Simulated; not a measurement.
# How long does B2PLYP take for C6H18FN3Sn?

C6H18FN3Sn (SMILES C[N](C)[Sn]([F])([N](C)C)[N](C)C) has 29 atoms, and is taken here as neutral and with spin multiplicity 3, which need not be its ground state. A run at the B2PLYP/def2-TZVP level (468 basis functions) took 9.0 s, on one NVIDIA H100 GPU and 11 threads of an AMD EPYC 7R13 (Zen 3). Every run below took under a minute.

Neighbour distances: Sn–F 1.93 Å, Sn–N 1.99 to 2.00 Å, C–N 1.44 Å, C–H 1.09 to 1.10 Å. Single points, run with an electronic-structure code. Settings: def2-SVPD (379 functions); unrestricted; core potential. Each one ran with one NVIDIA H100 GPU and 11 threads of an AMD EPYC 7R13 (Zen 3).

| Method | Energy (hartree) | Dipole (D) | Wall time | Notes |
| --- | --- | --- | --- | --- |
| B97 | −717.22987 | 4.04 | 9.0 s | also forces |
| ωB97M-V | −717.07197 | – | 28 s |  |

No cost ratio is given, since the runs differ in settings.

Another geometry was used too. Neighbour distances: Sn–F 1.87 Å, Sn–N 1.95 to 2.10 Å, C–N 1.39 to 1.49 Å, C–H 1.04 to 1.19 Å. The geometry need not be a minimum. Single point with forces, computed with an electronic-structure code. Settings: def2-TZVP (468 functions); unrestricted; core potential. B2PLYP (14 frozen orbitals) took 9.0 s on one NVIDIA H100 GPU and 11 threads of an AMD EPYC 7R13 (Zen 3). Result: energy −717.25376 hartree.

The B2PLYP/def2-TZVP run was launched with `dft run in.yaml --threads 11 --pin off --events-out ev --progress --plain --max-ram 166912MiB --backend cuda --devices 0, --max-vram 75GiB`.

Each time is the wall time of a single run on a shared host, where other jobs can slow it. The times of the program are those of a development build of December 2026. Unless noted, its times include a search for a lower state from other starts. Results belong to these settings; their convergence is not shown here.
